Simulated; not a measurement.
# ZrHSeCl3: results and run times by method

ZrHSeCl3 (SMILES [Cl][Zr]([Cl])([Cl])[SeH]) has 6 atoms, and is taken here as neutral and with spin multiplicity 3, which need not be its ground state. A run at the PBE0/def2-TZVPD level (244 basis functions) took 1.9 min, on 2 threads of an Arm Neoverse V2. Every run below took under five minutes.

Neighbour distances: Zr–Se 2.54 Å, Zr–Cl 2.32 to 2.33 Å, Se–H 1.48 Å. Single point, run with an electronic-structure code. Settings: def2-TZVPD (244 functions); unrestricted; core potential. PBE0 took 1.9 min on 2 threads of an Arm Neoverse V2. Result: energy −3829.26706 hartree.

Another geometry was used too. Neighbour distances: Zr–Se 2.50 Å, Zr–Cl 2.25 Å, Se–H 1.44 Å. Single point, computed with an electronic-structure code. Settings: def2-SVP (122 functions); unrestricted; no search from other starts; core potential. r²SCAN-D4 took 4.2 s on 2 threads of an Intel Xeon 6975P-C (Granite Rapids). Result: energy −3829.17033 hartree.

The PBE0/def2-TZVPD run was launched with `dft run input.yaml --threads 2 --pin off --max-ram 5220MiB --events-out events.jsonl --progress --plain --runs-dir runs`.

Times are wall-clock times, each measured once on a shared host, where other jobs can slow it. The program was a development build of December 2026, and later builds may differ in speed. Unless noted, its times include a search for a lower state from other starts. The results hold for the settings shown, and need not be converged.
